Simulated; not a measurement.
# Timings for Ti2MoPd: PBE and r²SCAN

The system is a crystal of composition Ti2MoPd. A relaxation of cell and atoms at the r²SCAN level (4 atoms, 12×12×12 k mesh) took 69 s, on 1 thread of an Arm Neoverse V2.

Starting cell: 4 atoms, space group Fm-3m, edges of 4.437 Å, angles of 60°, 15.44 Å³ per atom. Relaxations of cell and atoms, computed with an electronic-structure code. Settings: a 12×12×12 k mesh; no spin polarisation. Each one ran with 1 thread of an Arm Neoverse V2.
- PBE (plane waves to 420 eV with PAW): 30 s; relaxed volume 15.61 Å³/atom, no gap
- r²SCAN (plane waves to 500 eV with PAW): 69 s; relaxed volume 15.37 Å³/atom, no gap

No cost ratio is given, since the runs differ in settings.

The r²SCAN run was launched with `dft run input.yaml --threads 1 --pin off --max-ram 2560MiB --backend cpu --events-out ev --progress --plain --runs-dir out`.

Times are wall-clock times, each measured once on a shared host, where other jobs can slow it. The times of the program are those of a development build of December 2026. Results belong to these settings; their convergence is not shown here.
